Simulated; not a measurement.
The cost of calculations on CH4AlGeN

CH4AlGeN has 8 atoms, and is taken here as neutral and with spin multiplicity 1. A run at the r²SCAN-D4/def2-SVP level (98 basis functions) finished in 3.3 s, on 2 threads of an Intel Xeon at 2.5 GHz (Skylake/Cascade Lake). Every run below took under ten seconds.

Neighbour distances include: Ge–N 1.79 Å, Ge–C 1.97 Å, Al–N 1.79 Å, Al–C 2.46 Å. Single points, computed with an electronic-structure code. Each one ran with 2 threads of an Intel Xeon at 2.5 GHz (Skylake/Cascade Lake).

Method     Basis                    Energy (hartree)  HOMO–LUMO gap (eV)  Wall time  Notes
r²SCAN-D4  def2-SVP (98 functions)  −2414.16391       3.58                3.3 s      no search from other starts
HF         STO-3G (41 functions)    −2384.21197       –                   0.65 s

No ratio is drawn from the two times, since the runs differ in settings.

The r²SCAN-D4/def2-SVP run was launched with:
    dft run input.yaml --threads 2 --pin off --max-ram 4350MiB --events-out events.jsonl --progress --plain --runs-dir runs

Each time is the wall time of a single run on a shared host, where other jobs can slow it. The times of the program are those of a development build of December 2026. Unless noted, its times include a search for a lower state from other starts. Results belong to these settings; their convergence is not shown here.
